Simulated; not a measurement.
# The cost of calculations on EuRh2

The system is a periodic cell of composition EuRh2. A run at the r²SCAN level (24 atoms, 3×3×3 k mesh) needed 71 s, on 8 threads of an Arm Neoverse V1.

Cell: 24 atoms, space group Fd-3m, edges of 7.635 Å, angles of 90°, 18.54 Å³ per atom. Single point with forces, stress and populations, run with an electronic-structure code. Settings: plane waves to 420 eV with PAW; a 3×3×3 k mesh; spin-polarised. PBE took 29 s on 8 threads of an Intel Xeon Platinum 8259CL (Cascade Lake). Result: no gap, pressure 0.0 GPa, net moment 49.78 μB.

Another cell: 24 atoms, space group Fd-3m, edges of 7.586 Å, angles of 90°, 18.19 Å³ per atom. Single point with forces, stress, populations and fields on a grid, run with an electronic-structure code. Settings: plane waves to 500 eV with PAW; a 3×3×3 k mesh; spin-polarised. r²SCAN took 71 s on 8 threads of an Arm Neoverse V1. Result: no gap, pressure 0.1 GPa, net moment 49.74 μB.

The r²SCAN run was launched with `dft run input.yaml --threads 8 --pin off --max-ram 14336MiB --backend cpu --events-out ev --progress --plain --runs-dir out`.

Times are wall-clock times, each measured once on a shared host, where other jobs can slow it. The program was a development build of December 2026, and later builds may differ in speed. Some runs may not have reached the lowest state. The results hold for the settings shown, and need not be converged.
